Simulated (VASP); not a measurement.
# What PBE and r²SCAN cost for SnF

The system is a crystal of composition SnF. A run at the r²SCAN level (2 atoms, 18×18×14 k mesh) finished in 14 min in VASP, with 1 MPI rank on an Intel Xeon.

Cell: 2 atoms, space group P4/mmm, edges of 3.010, 3.010 and 4.005 Å, angles of 90°, 18.14 Å³ per atom. Single points with forces, stress and fields on a grid, computed with VASP 6.6.1. Settings: an 18×18×14 k mesh; no spin polarisation. Each run used 1 MPI rank on an Intel Xeon.

| Method | Basis | Gap (eV) | Pressure (GPa) | Wall time |
| --- | --- | --- | --- | --- |
| PBE | PAW (F, Sn_d), 600 eV | none | −0.3 | 98 s |
| r²SCAN | PAW (F, Sn_d), 660 eV | none | −2.7 | 14 min |

No cost ratio is given, since the runs differ in settings. The time of r²SCAN includes a first step with PBE, which took 3.2 min.

Each step of the r²SCAN run was launched with `mpirun -np 1 vasp_std > vasp.out`.

Times are wall-clock times, each measured once on a host shared with other jobs, which makes it rough. The results hold for the settings shown, and need not be converged.
